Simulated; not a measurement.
# Timings for Si4N: PBE, RPA@PBE and more

Si4N has 5 atoms, and is taken here as neutral and with spin multiplicity 2. A run at the RPA@PBE/def2-TZVP level (179 basis functions) needed 6.5 s, on 4 threads of an Arm Neoverse V1, building on an earlier run. Every run below took under a minute.

Neighbour distances: Si–Si 2.34 to 2.43 Å, Si–N 1.71 to 2.03 Å. Single points, computed with an electronic-structure code. Settings: unrestricted; no search from other starts. Each run used 4 threads of an Arm Neoverse V1.

| Method | Basis | Energy (hartree) | Correlation energy (hartree) | Dipole (D) | Wall time | Notes |
| --- | --- | --- | --- | --- | --- | --- |
| PBE-D4 | def2-TZVP (179 functions) | −1212.08008 | – | – | 3.8 s | started from an earlier run |
| r²SCAN-D4 | def2-TZVP (179 functions) | −1212.56425 | – | – | 11 s | started from an earlier run |
| HF | STO-3G (41 functions) | −1195.97063 | – | – | 0.50 s |  |
| B3LYP-D4 | def2-TZVP (179 functions) | −1212.77981 | – | – | 6.0 s | started from an earlier run |
| PBE0-D4 | def2-TZVP (179 functions) | −1212.15755 | – | 1.54 | 10 s | started from an earlier run; also forces |
| r²SCAN0-D4 | def2-TZVP (179 functions) | −1212.52603 | – | – | 29 s | started from an earlier run |
| MP2 | def2-TZVP (179 functions) | −1210.69795 | −0.57801 | – | 5.5 s | 21 frozen orbitals; started from an earlier run |
| RPA@PBE | def2-TZVP (179 functions) | −1211.06304 | −1.02253 | – | 6.5 s | 21 frozen orbitals; started from an earlier run |

No ratio to PBE-D4/def2-TZVP is drawn for the higher levels, because of different settings or a start from an earlier run. ⟨S²⟩ of the unrestricted determinant reaches 1.43, against 0.75 for a pure spin state.

The RPA@PBE/def2-TZVP run was launched with `dft run in.yaml --threads 4 --pin off --events-out ev --progress --plain --max-ram 4787MiB`.

Times are wall-clock times, each measured once on a host shared with other jobs, which makes it rough. The program was a development build of December 2026, and later builds may differ in speed. Results belong to these settings; their convergence is not shown here.
